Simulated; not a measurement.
# CH5FO2Si at 8 levels of theory: results, times and hardware

CH5FO2Si has 10 atoms, and is taken here with a charge of +1 and with spin multiplicity 2. A run at the CCSD(T)/def2-TZVPP level (236 basis functions) needed 31 s, on one NVIDIA H100 GPU and 2 threads of an AMD EPYC 7R13 (Zen 3). Every run below took under five minutes.

Neighbour distances include: Si–F 1.60 Å, Si–O 1.63 to 1.64 Å, Si–C 1.84 Å, O–H 0.96 Å. Single points, run with an electronic-structure code. Settings: unrestricted.

| Method | Basis | Energy (hartree) | Correlation energy (hartree) | Wall time | Hardware | Notes |
| --- | --- | --- | --- | --- | --- | --- |
| PBE-D4 | def2-TZVPP (236 functions) | −580.38176 | – | 15 s | 2 threads, AMD EPYC 7R13 (Zen 3) |  |
| r²SCAN-D4 | def2-TZVPP (236 functions) | −580.67352 | – | 29 s | 2 threads, AMD EPYC 7R13 (Zen 3) |  |
| B3LYP-D4 | def2-TZVPP (236 functions) | −580.85704 | – | 16 s | 2 threads, AMD EPYC 7R13 (Zen 3) |  |
| PBE0-D4 | def2-TZVPP (236 functions) | −580.39895 | – | 17 s | 2 threads, AMD EPYC 7R13 (Zen 3) |  |
| ωB97M-V | def2-TZVPP (236 functions) | −580.70399 | – | 69 s | 2 threads, AMD EPYC 7R13 (Zen 3) |  |
| B2PLYP | def2-TZVPP (236 functions) | −580.51260 | – | 36 s | 2 threads, AMD EPYC 7R13 (Zen 3) | 9 frozen orbitals |
| MP2 | def2-QZVPP (448 functions) | −579.89346 | −1.04670 | 29 s | 1 × NVIDIA H100 + 2 threads, AMD EPYC 7R13 (Zen 3) | 9 frozen orbitals |
| CCSD(T) | def2-TZVPP (236 functions) | −579.87174 | −1.04858 | 31 s | 1 × NVIDIA H100 + 2 threads, AMD EPYC 7R13 (Zen 3) | 9 frozen orbitals |

No ratio to PBE-D4/def2-TZVPP is drawn for the higher levels, because of different hardware or settings or searches for a lower state. The T1 diagnostic reaches 0.080, so coupled cluster is less dependable here than usual.

The CCSD(T)/def2-TZVPP run was launched with `dft run in.yaml --threads 2 --pin off --events-out ev --progress --plain --max-ram 22528MiB --backend cuda --devices 0, --max-vram 18GiB`.

Times are wall-clock times, each measured once on a shared host, where other jobs can slow it. Other jobs may have used the GPU too. The program was a development build of December 2026, and later builds may differ in speed. Unless noted, its times include a search for a lower state from other starts. The results hold for the settings shown, and need not be converged.
